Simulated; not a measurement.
# CH2BLiO: results and run times by method

CH2BLiO has 6 atoms, and is taken here as neutral and with spin multiplicity 1. A run at the CCSD(T)/def2-TZVPP level (140 basis functions) took 21 s, on 2 threads of an Arm Neoverse N1. Every run below took under a minute.

Neighbour distances include: C–O 1.37 Å, Li–O 1.96 Å, B–C 1.32 Å, Li–C 1.91 Å. Single points, computed with an electronic-structure code. Settings: def2-TZVPP (140 functions). Each one ran with 2 threads of an Arm Neoverse N1.

| Method | Energy (hartree) | Correlation energy (hartree) | HOMO–LUMO gap (eV) | Wall time | Notes |
| --- | --- | --- | --- | --- | --- |
| PBE-D4 | −146.69540 | – | – | 2.2 s |  |
| r²SCAN-D4 | −146.80169 | – | – | 4.0 s |  |
| B3LYP-D4 | −146.90464 | – | – | 2.7 s |  |
| PBE0-D4 | −146.70209 | – | 3.88 | 2.5 s |  |
| ωB97M-V | −146.82834 | – | – | 9.0 s |  |
| CCSD(T) | −146.58553 | −0.58926 | – | 21 s | 3 frozen orbitals |

With matching settings and hardware, r²SCAN-D4 took about 1.8 times as long as PBE-D4, ωB97M-V about 4.1 times and CCSD(T) about 9.5 times.

The CCSD(T) run was launched with `dft run in.yaml --threads 2 --pin off --events-out ev --progress --plain --max-ram 4352MiB`.

Times are wall-clock times, each measured once on a shared host, where other jobs can slow it. The times of the program are those of a development build of December 2026. Unless noted, its times include a search for a lower state from other starts. Results belong to these settings; their convergence is not shown here.
